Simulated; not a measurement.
What PBE and CCSDT(Q) cost for Ga2P

Ga2P has 3 atoms, and is taken here as neutral and with spin multiplicity 2. A run at the CCSDT(Q)/cc-pVDZ level (72 basis functions) finished in 2.8 min, on 1 thread of an Arm Neoverse V1. Every run below took under five minutes.

Neighbour distances: Ga–P 2.39 Å. Single points, run with an electronic-structure code. Settings: cc-pVDZ (72 functions). Each run used 1 thread of an Arm Neoverse V1.

Method    Energy (hartree)  Correlation energy (hartree)  Wall time  Notes
PBE       −4190.24889       –                             32 s       unrestricted
B97M-V    −4190.14906       –                             73 s       unrestricted
r²SCAN    −4190.92324       –                             98 s       unrestricted; also forces
HF        −4187.17277       –                             17 s       unrestricted
B3LYP     −4191.10545       –                             33 s       unrestricted
PBE0      −4190.34761       –                             27 s       unrestricted; also forces
r²SCAN0   −4190.86713       –                             69 s       unrestricted
B2PLYP    −4190.02008       –                             39 s       33 frozen orbitals; unrestricted
MP2       −4187.35327       −0.18401                      39 s       33 frozen orbitals; restricted open-shell; also forces
RPA@PBE   −4187.48063       −0.36572                      50 s       33 frozen orbitals; unrestricted
CCSD(T)   −4187.39941       −0.22664                      99 s       33 frozen orbitals; unrestricted; also forces
CCSDT(Q)  −4187.40191       −0.22913                      2.8 min    33 frozen orbitals; unrestricted

No ratio to PBE is drawn for the higher levels, because of different settings or searches for a lower state. CCSDT(Q) lies 2.50 millihartree below CCSD(T).

The CCSDT(Q) run was launched with:
    dft run in.yaml --threads 1 --pin off --events-out ev --progress --plain --max-ram 2393MiB

Times are wall-clock times, each measured once on a host shared with other jobs, which makes it rough. The program was a development build of December 2026, and later builds may differ in speed. Unless noted, its times include a search for a lower state from other starts. The results hold for the settings shown, and need not be converged.
